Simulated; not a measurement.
# C2H6OSiTe at 8 levels of theory: results, times and hardware

C2H6OSiTe (SMILES [SiH3]OC=C[TeH]) has 11 atoms, and is taken here as neutral and with spin multiplicity 1. A run at the CCSD(T)/def2-TZVPP level (269 basis functions) took 3.8 min, on 4 threads of an Intel Xeon Platinum 8259CL (Cascade Lake). Every run below took under five minutes.

Neighbour distances include: C–Te 2.08 Å, Si–O 1.66 Å, C–O 1.35 Å, C–C 1.33 Å. Single points, run with an electronic-structure code. Settings: core potential. Each run used 4 threads of an Intel Xeon Platinum 8259CL (Cascade Lake).

| Method | Basis | Energy (hartree) | Correlation energy (hartree) | HOMO–LUMO gap (eV) | Dipole (D) | Wall time | Notes |
| --- | --- | --- | --- | --- | --- | --- | --- |
| PBE-D4 | def2-TZVPP (269 functions) | −712.28668 | – | 3.58 | 1.44 | 3.2 s | also forces |
| r²SCAN-D4 | def2-TZVPP (269 functions) | −712.61946 | – | 3.99 | 1.54 | 5.0 s | also forces |
| PBE0-D4 | def2-TZVPP (269 functions) | −712.34075 | – | 5.39 | – | 3.9 s |  |
| ωB97M-V | def2-TZVPP (269 functions) | −712.50912 | – | 9.24 | 1.59 | 13 s | also forces |
| ωB97X-V | def2-TZVPP (269 functions) | −712.51411 | – | 9.54 | – | 9.0 s |  |
| B2PLYP | def2-TZVPP (269 functions) | −712.20693 | – | – | – | 7.5 s | 12 frozen orbitals |
| MP2 | def2-QZVPP (503 functions) | −711.46994 | −1.35659 | – | – | 31 s | 12 frozen orbitals |
| CCSD(T) | def2-TZVPP (269 functions) | −711.29773 | −1.20303 | – | – | 3.8 min | 12 frozen orbitals |

On like hardware and at like settings, r²SCAN-D4/def2-TZVPP took about 1.6 times as long as PBE-D4/def2-TZVPP, and ωB97M-V/def2-TZVPP about 4.0 times. No ratio to PBE-D4/def2-TZVPP is drawn for the other higher levels, since the runs differ in settings.

The CCSD(T)/def2-TZVPP run was launched with `dft run in.yaml --threads 4 --pin off --events-out ev --progress --plain --max-ram 10444MiB`.

Each time is the wall time of a single run on a shared host, where other jobs can slow it. The program was a development build of December 2026, and later builds may differ in speed. Unless noted, its times include a search for a lower state from other starts. Results belong to these settings; their convergence is not shown here.
